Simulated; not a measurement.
# How long does HSE06 take for Ge62Bi?

The system is a supercell of composition Ge62Bi. A run at the HSE06 level (63 atoms, 1×1×1 shifted k mesh) finished in 3.3 min, on one NVIDIA H100 GPU and 4 threads of an AMD EPYC 7R13 (Zen 3). Every run below took under five minutes.

Cell: 63 atoms, edges of 11.351 Å, angles of 90°, 23.22 Å³ per atom. Single point with forces, populations and analysis of states, run with an electronic-structure code. Settings: plane waves to 420 eV with PAW; a 1×1×1 shifted k mesh; spin-polarised; symmetry off. HSE06 took 3.3 min on one NVIDIA H100 GPU and 4 threads of an AMD EPYC 7R13 (Zen 3). Result: largest force 0.174 eV/Å.

At one k point in this cell, the results of HSE06 may be off.

Starting cell: 63 atoms, edges of 11.351 Å, angles of 90°, 23.22 Å³ per atom. Its atoms' positions may differ from those above. Relaxation of the atoms, computed with an electronic-structure code. Further output: populations. Settings: plane waves to 420 eV with PAW; a 1×1×1 shifted k mesh; spin-polarised; symmetry off. PBEsol took 22 s on one NVIDIA H100 GPU and 4 threads of an AMD EPYC 7R13 (Zen 3). Result: gap 0.03 eV, net moment 0.97 μB.

The HSE06 run was launched with `dft run in.yaml --threads 4 --pin off --max-ram 42750MiB --runs-dir r --events-out ev --progress --plain --backend cuda --devices 0, --max-vram 37GiB`.

Times are wall-clock times, each measured once on a shared host, where other jobs can slow it. Other jobs may have used the GPU too. The program was a development build of December 2026, and later builds may differ in speed. With spin, its times can include a search for a lower state. Gaps lie between the cell's highest filled and lowest empty level on the k mesh. Some runs may not have reached the lowest state. The results hold for the settings shown, and need not be converged.
